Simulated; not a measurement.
# What PBE and CCSD(T) cost for CHF2Si

CHF2Si has 5 atoms, and is taken here with a charge of −1 and with spin multiplicity 1. A run at the CCSD(T)/def2-TZVPPD level (182 basis functions) took 70 s, on 2 threads of an Arm Neoverse V1.

Neighbour distances: Si–C 1.64 Å, C–F 1.33 Å, F–H 0.98 Å. No bond of normal length joins HF and CFSi, which come within 1.95 Å. Single points, computed with an electronic-structure code. Settings: def2-TZVPPD (182 functions). Hardware for each run: 2 threads of an Arm Neoverse V1.
- PBE-D4: 2.6 s; energy −527.58628 hartree
- r²SCAN-D4: 4.4 s; energy −527.82534 hartree
- B3LYP-D4: 4.9 s; energy −527.98514 hartree
- PBE0-D4: 4.3 s; energy −527.59791 hartree, HOMO–LUMO gap 4.84 eV
- ωB97M-V: 13 s; energy −527.87472 hartree
- CCSD(T) (8 frozen orbitals): 70 s; energy −527.13434 hartree, correlation energy −0.85719 hartree

On like hardware and at like settings, r²SCAN-D4 took about 1.7 times as long as PBE-D4, ωB97M-V about 4.9 times and CCSD(T) about 27 times.

The CCSD(T) run was launched with `dft run in.yaml --threads 2 --pin off --events-out ev --progress --plain --max-ram 4352MiB`.

Times are wall-clock times, each measured once on a host shared with other jobs, which makes it rough. The times of the program are those of a development build of December 2026. Unless noted, its times include a search for a lower state from other starts. Results belong to these settings; their convergence is not shown here.
